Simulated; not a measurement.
# How long does r²SCAN take for C8H6BF3Se?

C8H6BF3Se (SMILES FB(F)C1C[Se]c2cc(F)ccc21) has 19 atoms, and is taken here as neutral and with spin multiplicity 1. A run at the r²SCAN-D4/def2-SVP level (230 basis functions) needed 3.9 s, on 8 threads of an Intel Xeon Platinum 8259CL (Cascade Lake). Every run below took under ten seconds.

Neighbour distances include: C–Se 1.90 to 1.98 Å, C–F 1.35 Å, B–F 1.31 to 1.32 Å, C–C 1.38 to 1.53 Å. Single points, computed with an electronic-structure code. Hardware for each run: 8 threads of an Intel Xeon Platinum 8259CL (Cascade Lake).

| Method | Basis | Energy (hartree) | HOMO–LUMO gap (eV) | Wall time | Notes |
| --- | --- | --- | --- | --- | --- |
| r²SCAN-D4 | def2-SVP (230 functions) | −3033.44674 | 3.86 | 3.9 s | no search from other starts |
| HF | STO-3G (84 functions) | −2994.93402 | – | 0.85 s |  |

No cost ratio is given, since the runs differ in settings.

The r²SCAN-D4/def2-SVP run was launched with `dft run input.yaml --threads 8 --pin off --max-ram 13920MiB --events-out events.jsonl --progress --plain --runs-dir runs`.

Times are wall-clock times, each measured once on a shared host, where other jobs can slow it. The program was a development build of December 2026, and later builds may differ in speed. Unless noted, its times include a search for a lower state from other starts. The results hold for the settings shown, and need not be converged.
